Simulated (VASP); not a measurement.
# Be18S at 2 levels of theory: results, times and hardware

The system is a slab of composition Be18S. A run at the r²SCAN-D3(BJ) level (19 atoms, 5×4×1 k mesh) took 17 min in VASP, with 1 MPI rank on an Intel Xeon 6975P-C (Granite Rapids).

Cell: 19 atoms, edges of 4.580, 6.870 and 15.588 Å, angles of 90°, 90° and 60°. Single point with forces and stress, computed with VASP 6.6.1. Settings: plane waves to 520 eV with PAW (Be, S); a 5×4×1 k mesh; no spin polarisation. PBE took 3.4 min with 1 MPI rank on an AMD EPYC 9R45 (Zen 5). Result: no gap, largest force 0.210 eV/Å.

Another structure of this composition: 19 atoms, edges of 4.580, 6.870 and 16.588 Å, angles of 90°, 90° and 60°. Single point with forces, stress and fields on a grid, run with VASP 6.6.1. Settings: plane waves to 520 eV with PAW (Be, S); a 5×4×1 k mesh; no spin polarisation. r²SCAN-D3(BJ) took 17 min with 1 MPI rank on an Intel Xeon 6975P-C (Granite Rapids). Result: no gap, largest force 0.272 eV/Å.

The time of r²SCAN-D3(BJ) includes a first step with PBE, which took 4.3 min.

Each step of the r²SCAN-D3(BJ) run was launched with `mpirun -np 1 vasp_std > vasp.out`.

Times are wall-clock times, each measured once on a shared host, where other jobs can slow it. The results hold for the settings shown, and need not be converged.
